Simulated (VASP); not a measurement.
# Sn3SiSe3 at 2 levels of theory: results, times and hardware

The system is a slab of composition Sn3SiSe3. A run at the r²SCAN level (7 atoms, 6×6×1 k mesh) finished in 35 min in VASP, with 1 MPI rank on an Intel Xeon Platinum 8375C (Ice Lake).

Cell: 7 atoms, edges of 4.204, 4.204 and 24.946 Å, angles of 90°. Single points with forces, stress and populations, computed with VASP 6.6.1. Settings: a 6×6×1 k mesh; spin-polarised.
- PBEsol (plane waves to 400 eV with PAW (Se, Si, Sn_d)): 11 min with 1 MPI rank on an AMD EPYC 7R13 (Zen 3); no gap, largest force 0.135 eV/Å
- r²SCAN (plane waves to 440 eV with PAW (Se, Si, Sn_d)): 35 min with 1 MPI rank on an Intel Xeon Platinum 8375C (Ice Lake); no gap, largest force 0.137 eV/Å

No cost ratio is given, since the runs differ in hardware and settings. The time of r²SCAN includes a first step with PBE, which took 11 min.

Each step of the r²SCAN run was launched with `mpirun -np 1 vasp_std > vasp.out`.

Each time is the wall time of a single run on a host shared with other jobs, which makes it rough. The results hold for the settings shown, and need not be converged.
